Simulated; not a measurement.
# Cd4Te3Se: results and run times by method

The system is a periodic cell of composition Cd4Te3Se. A relaxation of cell and atoms at the r²SCAN level (16 atoms, 4×4×4 k mesh) finished in 11 min, on 8 threads of an Arm Neoverse V1.

Starting cell: 16 atoms, space group P1, edges of 7.806, 7.806 and 9.013 Å, angles of 90°, 106.8° and 99.6°, 32.36 Å³ per atom. Relaxations of cell and atoms, run with an electronic-structure code. Settings: a 4×4×4 k mesh; no spin polarisation.

| Method | Basis | Relaxed volume (Å³/atom) | Gap (eV) | Wall time | Hardware |
| --- | --- | --- | --- | --- | --- |
| PBE | PAW (an earlier set), 420 eV | 34.65 | 0.47 | 4.1 min | 8 threads, Arm Neoverse V2 |
| PBEsol | PAW (an earlier set), 420 eV | 32.57 | 0.52 | 3.7 min | 8 threads, Arm Neoverse V2 |
| r²SCAN | PAW (an earlier set), 500 eV | 33.53 | 1.04 | 11 min | 8 threads, Arm Neoverse V1 |

No ratio to PBE is drawn for r²SCAN, since the runs differ in hardware and settings.

The r²SCAN run was launched with `dft run input.yaml --threads 8 --pin off --max-ram 22528MiB --backend cpu --events-out ev --progress --plain --runs-dir out`.

Each time is the wall time of a single run on a shared host, where other jobs can slow it. The times of the program are those of a development build of December 2026. Gaps are read on the k mesh, which can miss the band edges. The results hold for the settings shown, and need not be converged.
